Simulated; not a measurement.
# The cost of calculations on Mo4

Mo4 has 4 atoms, and is taken here with a charge of −1 and with spin multiplicity 4, which need not be its ground state. A run at the RPA@PBE/def2-TZVPD level (160 basis functions) took 14 s, on 4 threads of an Intel Xeon Platinum 8259CL (Cascade Lake), building on an earlier run. Every run below took under a minute.

Neighbour distances: Mo–Mo 2.09 to 3.81 Å. Single points, run with an electronic-structure code. Settings: def2-TZVPD (160 functions); unrestricted; no search from other starts; core potential; started from an earlier run. Hardware for each run: 4 threads of an Intel Xeon Platinum 8259CL (Cascade Lake).

| Method | Energy (hartree) | Correlation energy (hartree) | Wall time | Notes |
| --- | --- | --- | --- | --- |
| LDA | −272.33643 | – | 4.7 s |  |
| PBE-D4 | −272.91056 | – | 10 s |  |
| r²SCAN-D4 | −272.87994 | – | 37 s |  |
| BHLYP-D4 | −272.18790 | – | 29 s |  |
| LC-ωPBE | −272.61025 | – | 26 s |  |
| PBE0-D4 | −272.66662 | – | 26 s |  |
| MP2 | −271.47468 | −1.48184 | 16 s | no frozen orbitals |
| RPA@PBE | −272.18568 | −2.59260 | 14 s | no frozen orbitals |

No ratio to PBE-D4 is drawn for the higher levels, because of a start from an earlier run. The highest filled level lies above zero in at least one run, where the extra charge is then held only by the finite basis. ⟨S²⟩ of the unrestricted determinant reaches 10.75, against 3.75 for a pure spin state.

The RPA@PBE run was launched with `dft run in.yaml --threads 4 --pin off --events-out ev --progress --plain --max-ram 3916MiB`.

Each time is the wall time of a single run on a shared host, where other jobs can slow it. The times of the program are those of a development build of December 2026. The results hold for the settings shown, and need not be converged.
